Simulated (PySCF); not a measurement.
What BLYP and r²SCAN cost for EuCl2

EuCl2 has 3 atoms, and is taken here as neutral and with spin multiplicity 1. A run at the r²SCAN level (67 basis functions) took 2.5 s in PySCF, on 2 threads of an Arm Neoverse V2, building on an earlier run. Every run below took under ten seconds.

Neighbour distances: Eu–Cl 2.62 Å. Single points with forces, run with PySCF 2.14.0. Settings: Eu lcecp-0-SVP with ECP53, Cl def2-SVP (67 functions); density fitting; 7 f electrons in the core, outside the multiplicity; started from an earlier run. Each run used 2 threads of an Arm Neoverse V2.

Method  Energy (hartree)  HOMO–LUMO gap (eV)  Dipole (D)  Wall time
BLYP    −949.61943        3.34                5.31        1.9 s
r²SCAN  −949.61662        4.42                5.72        2.5 s

No cost ratio is given, because of a start from an earlier run.

The r²SCAN run was launched with:
    OMP_NUM_THREADS=2 python run.py

Each time is the wall time of a single run on a host shared with other jobs, which makes it rough. The results hold for the settings shown, and need not be converged.
